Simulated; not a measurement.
Timings for RbH: PBE and HSE06

The system is a periodic cell of composition RbH. A run at the HSE06 level (2 atoms, 6×6×6 k mesh) needed 8.6 min, on 1 thread of an Arm Neoverse N1. Every run below took under ten minutes.

Cell: 2 atoms, edges of 4.110, 4.110 and 3.729 Å, angles of 90.2°, 90.2° and 120°, 27.27 Å³ per atom. Single points with forces and stress, computed with an electronic-structure code. Settings: plane waves to 420 eV with PAW; a 6×6×6 k mesh; no spin polarisation. Hardware for each run: 1 thread of an Arm Neoverse N1.

Method  Gap (eV)  Pressure (GPa)  Wall time  Notes
PBE     3.00      0.0             4.9 s
HSE06   4.01      −0.2            8.6 min    also bands on a path, DOS, populations and fields on a grid

No ratio is drawn from the two times, since the runs differ in settings. The gap is 1.01 eV wider with HSE06 than with PBE.

The HSE06 run was launched with:
    dft run input.yaml --threads 1 --pin off --max-ram 2560MiB --backend cpu --events-out ev --progress --plain --runs-dir out

Each time is the wall time of a single run on a shared host, where other jobs can slow it. The program was a development build of December 2026, and later builds may differ in speed. Gaps are read on the k mesh, which can miss the band edges. Results belong to these settings; their convergence is not shown here.
